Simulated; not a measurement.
MoAlH2O3F5 at 8 levels of theory: results, times and hardware

MoAlH2O3F5 has 12 atoms, and is taken here as neutral and with spin multiplicity 1. A run at the CCSD(T)/def2-TZVPP level took 27 s, on one NVIDIA H100 GPU and 2 threads of an AMD EPYC 7R13 (Zen 3).

Neighbour distances include: Mo–Al 3.02 Å, Mo–F 1.80 to 2.13 Å, Mo–O 1.72 Å, Al–F 1.81 Å. Single points, computed with an electronic-structure code. Settings: def2-TZVPP; core potential. Each one ran with one NVIDIA H100 GPU and 2 threads of an AMD EPYC 7R13 (Zen 3).

Method     Energy (hartree)  Dipole (D)  Wall time  Notes
PBE-D4     −1036.74555       1.12        2.9 s      also forces
r²SCAN-D4  −1037.25570       1.21        4.3 s      also forces
B3LYP-D4   −1037.57319       1.24        5.3 s      also forces
PBE0-D4    −1036.67018       1.25        4.5 s      also forces
ωB97M-V    −1037.21940       1.33        4.6 s      also forces
PBE-QIDH   −1036.40457       –           4.9 s
MP2        −1035.68358       –           4.6 s
CCSD(T)    −1035.71963       –           27 s

No ratio to PBE-D4 is drawn for the higher levels, because of different settings or a GPU on a shared host.

Each time is the wall time of a single run on a host shared with other jobs, which makes it rough. Other jobs may have used the GPU too. The program was a development build of December 2026, and later builds may differ in speed. Unless noted, its times include a search for a lower state from other starts. Results belong to these settings; their convergence is not shown here.
